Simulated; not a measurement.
# Timings for Sr2S2: PBE, CCSD(T) and more

Sr2S2 has 4 atoms, and is taken here with a charge of −1 and with spin multiplicity 2. A run at the CCSD(T)/def2-TZVPD level (158 basis functions) needed 3.0 min, on 4 threads of an Arm Neoverse V1, building on an earlier run.

Neighbour distances: Sr–Sr 3.85 Å, Sr–S 2.86 Å, S–S 2.11 Å. Single points, computed with an electronic-structure code. Settings: def2-TZVPD (158 functions); unrestricted; no search from other starts; core potential; started from an earlier run. Each one ran with 4 threads of an Arm Neoverse V1.

| Method | Energy (hartree) | Correlation energy (hartree) | Wall time | Notes |
| --- | --- | --- | --- | --- |
| PBE-D4 | −857.65302 | – | 6.0 s | also forces |
| B97M-V | −857.82029 | – | 17 s |  |
| r²SCAN-D4 | −857.95814 | – | 13 s |  |
| PBE0-D4 | −857.70042 | – | 4.4 s |  |
| ωB97M-V | −857.80736 | – | 29 s |  |
| CCSD(T) | −856.69803 | −0.74316 | 3.0 min | 10 frozen orbitals |

No ratio to PBE-D4 is drawn for the higher levels, since the runs differ in settings. The highest filled level lies above zero in at least one run, where the extra charge is then held only by the finite basis. ⟨S²⟩ of the unrestricted determinant reaches 1.47, against 0.75 for a pure spin state. The T1 diagnostic reaches 0.048, so coupled cluster is less dependable here than usual.

The CCSD(T) run was launched with `dft run in.yaml --threads 4 --pin off --events-out ev --progress --plain --max-ram 3916MiB`.

Each time is the wall time of a single run on a host shared with other jobs, which makes it rough. The program was a development build of December 2026, and later builds may differ in speed. The results hold for the settings shown, and need not be converged.
